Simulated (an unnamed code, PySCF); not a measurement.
# C3H5NO at 13 levels of theory: results, times and hardware

C3H5NO (SMILES C1=NCCO1) has 10 atoms, and is taken here as neutral and with spin multiplicity 1. A run at the CCSD(T)/def2-TZVPP level (225 basis functions) finished in 2.8 min in the unnamed code, on 2 threads of an Arm Neoverse V1.

Neighbour distances: C–O 1.35 to 1.44 Å, C–N 1.26 to 1.46 Å, C–C 1.54 Å, C–H 1.08 to 1.09 Å. Single points, computed with the unnamed code. Each run used 2 threads of an Arm Neoverse V1.

| Method | Basis | Energy (hartree) | Correlation energy (hartree) | HOMO–LUMO gap (eV) | Dipole (D) | Wall time | Notes |
| --- | --- | --- | --- | --- | --- | --- | --- |
| LDA | def2-TZVPP (225 functions) | −245.31903 | – | 5.23 | – | 1.7 s |  |
| BLYP-D4 | def2-TZVPP (225 functions) | −247.31286 | – | 5.32 | – | 3.1 s |  |
| B97M-V | def2-TZVPP (225 functions) | −247.34837 | – | 5.95 | – | 14 s |  |
| r²SCAN-D4 | def2-TZVPP (225 functions) | −247.24241 | – | 5.82 | 1.74 | 7.0 s | also forces |
| CAM-B3LYP-D4 | def2-TZVPP (225 functions) | −247.27067 | – | 10.28 | – | 4.0 s |  |
| HSE06-D4 | def2-TZVPP (225 functions) | −247.08771 | – | 6.94 | – | 3.7 s |  |
| PBE0-D4 | def2-TZVPP (225 functions) | −247.10087 | – | 7.74 | – | 3.4 s |  |
| PBE-QIDH | def2-TZVPP (225 functions) | −247.05647 | – | – | – | 8.0 s | 5 frozen orbitals |
| MP2 | def2-QZVPP (435 functions) | −246.89586 | −0.98287 | – | – | 31 s | 5 frozen orbitals |
| RPA@PBE | def2-TZVPP (225 functions) | −247.30436 | −1.45834 | – | – | 8.0 s | 5 frozen orbitals |
| CCSD(T) | def2-TZVPP (225 functions) | −246.88777 | −0.98598 | – | – | 2.8 min | 5 frozen orbitals |

At the same numerical settings on the same kind of machine, PBE-QIDH/def2-TZVPP took about 4.7 times as long as LDA/def2-TZVPP, RPA@PBE/def2-TZVPP about 4.7 times and CCSD(T)/def2-TZVPP about 100 times. No ratio to LDA/def2-TZVPP is drawn for r²SCAN-D4/def2-TZVPP or MP2/def2-QZVPP, since the runs differ in settings.

Neighbour distances: C–O 1.35 to 1.44 Å, C–N 1.26 to 1.46 Å, C–C 1.54 Å, C–H 1.08 to 1.09 Å. NMR calculations, run with PySCF 2.14.0 (with in-house routines). Settings: pcSseg-2 (250 functions); density fitting. Hardware for each run: 1 thread of an Intel Xeon 6975P-C (Granite Rapids).

| Method | Mean C shielding (ppm) | Mean H shielding (ppm) | HOMO–LUMO gap (eV) |
| --- | --- | --- | --- |
| KT3 | 89.1 | 27.06 | 5.44 |
| B97-2 | 88.2 | 27.10 | 7.38 |

The CCSD(T)/def2-TZVPP run was launched with `dft run in.yaml --threads 2 --pin off --events-out ev --progress --plain --max-ram 4352MiB`.

Times are wall-clock times, each measured once on a shared host, where other jobs can slow it. The times of the unnamed code are those of a development build of December 2026. Unless noted, its times include a search for a lower state from other starts. Results belong to these settings; their convergence is not shown here.
